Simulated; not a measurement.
# Timings for C5H9BO2: r²SCAN, CCSD(T) and more

C5H9BO2 (SMILES C=CC(C)=CB(O)O) has 17 atoms, and is taken here as neutral and with spin multiplicity 1. A run at the CCSD(T)/def2-SVP level (157 basis functions) needed 1.7 min, on 2 threads of an Intel Xeon at 2.7 GHz. Every run below took under five minutes.

Neighbour distances include: B–O 1.37 Å, C–C 1.34 to 1.51 Å, B–C 1.56 Å, O–H 0.96 Å. Single points, computed with an electronic-structure code. Each one ran with 2 threads of an Intel Xeon at 2.7 GHz.

| Method | Basis | Energy (hartree) | Correlation energy (hartree) | Wall time | Notes |
| --- | --- | --- | --- | --- | --- |
| MP2 | def2-TZVPP (374 functions) | −370.61617 | −1.39032 | 32 s | 8 frozen orbitals |
| CCSD(T) | def2-SVP (157 functions) | −370.02974 | −1.22855 | 1.7 min | 8 frozen orbitals |

No cost ratio is given, since the runs differ in settings.

Another geometry was used too. Neighbour distances include: B–O 1.36 Å, C–C 1.33 to 1.50 Å, B–C 1.56 Å, O–H 0.96 Å. Single point, run with an electronic-structure code. Settings: def2-SVP (157 functions); no search from other starts. r²SCAN-D4 took 3.6 s on 2 threads of an Intel Xeon at 2.7 GHz. Result: energy −370.84053 hartree.

The CCSD(T)/def2-SVP run was launched with `dft run input.yaml --threads 2 --pin off --max-ram 5220MiB --events-out events.jsonl --progress --plain --runs-dir runs`.

Times are wall-clock times, each measured once on a host shared with other jobs, which makes it rough. The times of the program are those of a development build of December 2026. Unless noted, its times include a search for a lower state from other starts. Results belong to these settings; their convergence is not shown here.
